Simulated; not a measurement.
# Timings for NaScS2: PBE, G₀W₀@PBE and more

The system is a crystal of composition NaScS2. A run at the G₀W₀@PBE level (4 atoms, 4×4×4 k mesh) needed 5.7 min, on 2 threads of an Intel Xeon 6975P-C (Granite Rapids).

Cell: 4 atoms, space group R-3m, edges of 6.913 Å, angles of 31.6°, 20.09 Å³ per atom. Single points, computed with an electronic-structure code. Settings: no spin polarisation.

| Method | Basis | k mesh | Gap (eV) | Pressure (GPa) | Largest force (eV/Å) | Wall time | Hardware | Notes |
| --- | --- | --- | --- | --- | --- | --- | --- | --- |
| PBE | PAW, 420 eV | 8×8×8 | 1.69 | 0.8 | 0.010 | 8.6 s | 2 threads, Arm Neoverse N1 | also forces, stress and bands on a path |
| r²SCAN | PAW, 500 eV | 6×6×6 | 2.06 | 0.0 | 0.001 | 4.1 s | 2 threads, Arm Neoverse V2 | also forces and stress |
| HSE06 | PAW, 420 eV | 4×4×4 | 2.73 | 0.0 | 0.087 | 36 s | 4 threads, Arm Neoverse V2 | also forces, stress, bands on a path and fields on a grid |
| HSE06 | PAW, 420 eV | 6×6×6 | 2.74 | −0.1 | 0.083 | 7.9 min | 2 threads, Arm Neoverse N1 | also forces, stress and bands on a path |
| PBE0 | PAW, 420 eV | 6×6×6 | 3.43 | −0.2 | 0.086 | 7.8 min | 2 threads, Arm Neoverse N1 | also forces, stress and bands on a path |
| G₀W₀@HSE06 | PAW, 420 eV | 4×4×4 | 3.63 | – | – | 3.5 min | 2 threads, Intel Xeon 6975P-C (Granite Rapids) | 302 empty bands; screening to 140 eV; contour deformation |
| G₀W₀@LDA | PAW, 420 eV | 4×4×4 | 3.15 | – | – | 1.7 min | 2 threads, Intel Xeon 6975P-C (Granite Rapids) | 302 empty bands; screening to 140 eV; contour deformation |
| G₀W₀@PBE | PAW, 420 eV | 4×4×4 | 3.28 | – | – | 5.7 min | 2 threads, Intel Xeon 6975P-C (Granite Rapids) | 555 empty bands; screening to 210 eV; contour deformation |

No ratio to PBE is drawn for the higher levels, since the runs differ in hardware or settings. The 3.63 eV of G₀W₀@HSE06 is a quasiparticle gap; its starting point has 2.73 eV.

Starting cell: 4 atoms, space group R-3m, edges of 6.976 Å, angles of 31.4°, 20.41 Å³ per atom. Relaxations of cell and atoms, computed with an electronic-structure code. Further output: fields on a grid. Settings: an 8×8×8 k mesh; no spin polarisation. Each run used 2 threads of an Arm Neoverse N1.

| Method | Basis | Relaxed volume (Å³/atom) | Gap (eV) | Wall time |
| --- | --- | --- | --- | --- |
| LDA | PAW, 420 eV | 18.86 | 1.41 | 36 s |
| r²SCAN | PAW, 500 eV | 20.09 | 2.06 | 65 s |

No cost ratio is given, since the runs differ in settings.

The G₀W₀@PBE run was launched with `dft run input.yaml --threads 2 --pin off --max-ram 3686MiB --backend cpu --events-out ev --progress --plain --runs-dir out`.

Each time is the wall time of a single run on a host shared with other jobs, which makes it rough. The program was a development build of December 2026, and later builds may differ in speed. Gaps are read on the k mesh, which can miss the band edges. Results belong to these settings; their convergence is not shown here.
